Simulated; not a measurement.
# What PBE0 and CCSD(T) cost for CH5MoNS2

CH5MoNS2 (SMILES [CH3][Mo]([NH2])(=[S])=[S]) has 10 atoms, and is taken here as neutral and with spin multiplicity 3, which need not be its ground state. A run at the CCSD(T)/def2-SVP level (120 basis functions) needed 2.6 min, on 2 threads of an Arm Neoverse V2.

Neighbour distances include: Mo–S 2.18 Å, Mo–N 1.91 Å, Mo–C 2.08 Å, N–H 1.02 Å. Single points, computed with an electronic-structure code. Settings: unrestricted; core potential. Each one ran with 2 threads of an Arm Neoverse V2.

| Method | Basis | Energy (hartree) | Correlation energy (hartree) | Wall time | Notes |
| --- | --- | --- | --- | --- | --- |
| MP2 | def2-TZVPP (272 functions) | −959.18124 | −1.27559 | 77 s | 12 frozen orbitals |
| CCSD(T) | def2-SVP (120 functions) | −958.50947 | −1.01955 | 2.6 min | 12 frozen orbitals |

No cost ratio is given, since the runs differ in settings.

Another geometry was used too. Neighbour distances include: Mo–S 2.11 Å, Mo–N 1.90 Å, Mo–C 2.09 Å, N–H 1.02 Å. Single point, run with an electronic-structure code. Settings: def2-TZVPD (251 functions); unrestricted; core potential. PBE0 took 78 s on 2 threads of an Arm Neoverse V2. Result: energy −960.16140 hartree.

The CCSD(T)/def2-SVP run was launched with `dft run input.yaml --threads 2 --pin off --max-ram 5220MiB --events-out events.jsonl --progress --plain --runs-dir runs`.

Times are wall-clock times, each measured once on a host shared with other jobs, which makes it rough. The times of the program are those of a development build of December 2026. Unless noted, its times include a search for a lower state from other starts. Results belong to these settings; their convergence is not shown here.
